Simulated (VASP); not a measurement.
# Ni2Si: results and run times by method

The system is a crystal of composition Ni2Si. A run at the r²SCAN+U level (6 atoms, 5×5×5 shifted k mesh) needed 1.9 min in VASP, with 1 MPI rank on an Intel Xeon 6975P-C (Granite Rapids). Every run below took under five minutes.

Cell: 6 atoms, space group I4/mcm, edges of 4.514 Å, angles of 105.4°, 105.4° and 117.9°, 11.61 Å³ per atom. Single point with forces and stress, run with VASP 6.6.1. Settings: plane waves to 600 eV with PAW (Ni, Si); a 10×10×10 k mesh; no spin polarisation. PBE took 2.3 min with 1 MPI rank on an Intel Xeon. Result: no gap, pressure −0.6 GPa, largest force 0.310 eV/Å.

Another cell: 6 atoms, space group I4/mcm, edges of 4.518 Å, angles of 105.4°, 105.4° and 117.9°, 11.64 Å³ per atom. Single point with forces and stress, computed with VASP 6.6.1. Settings: plane waves to 520 eV with PAW (Ni, Si); a 5×5×5 shifted k mesh; no spin polarisation. r²SCAN+U (U = 3.67 eV on Ni) took 1.9 min with 1 MPI rank on an Intel Xeon 6975P-C (Granite Rapids). Result: no gap, pressure −13.1 GPa, largest force 0.071 eV/Å.

The time of r²SCAN+U includes a first step with PBE, which took 27 s. A busy host probably lengthened the run of r²SCAN+U.

Each step of the r²SCAN+U run was launched with `mpirun -np 1 vasp_std > vasp.out`.

Each time is the wall time of a single run on a shared host, where other jobs can slow it. The results hold for the settings shown, and need not be converged.
